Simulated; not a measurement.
How long does r²SCAN take for C4H9Cu?

C4H9Cu has 14 atoms, and is taken here as neutral and with spin multiplicity 1. A run at the r²SCAN-D4/def2-SVP level (132 basis functions) took 2.7 s, on 2 threads of an Intel Xeon Platinum 8259CL (Cascade Lake). Every run below took under ten seconds.

Neighbour distances: Cu–C 1.98 to 2.34 Å, C–C 1.33 to 1.52 Å, Cu–H 1.99 to 2.00 Å, C–H 1.08 to 1.11 Å. Single points, run with an electronic-structure code. Each one ran with 2 threads of an Intel Xeon Platinum 8259CL (Cascade Lake).

Method     Basis                     Energy (hartree)  Wall time  Notes
r²SCAN-D4  def2-SVP (132 functions)  −1797.85068       2.7 s      no search from other starts
HF         STO-3G (47 functions)     −1774.93593       2.9 s

No ratio is drawn from the two times, since the runs differ in settings.

The r²SCAN-D4/def2-SVP run was launched with:
    dft run input.yaml --threads 2 --pin off --max-ram 4350MiB --events-out events.jsonl --progress --plain --runs-dir runs

Times are wall-clock times, each measured once on a host shared with other jobs, which makes it rough. The program was a development build of December 2026, and later builds may differ in speed. Unless noted, its times include a search for a lower state from other starts. The results hold for the settings shown, and need not be converged.
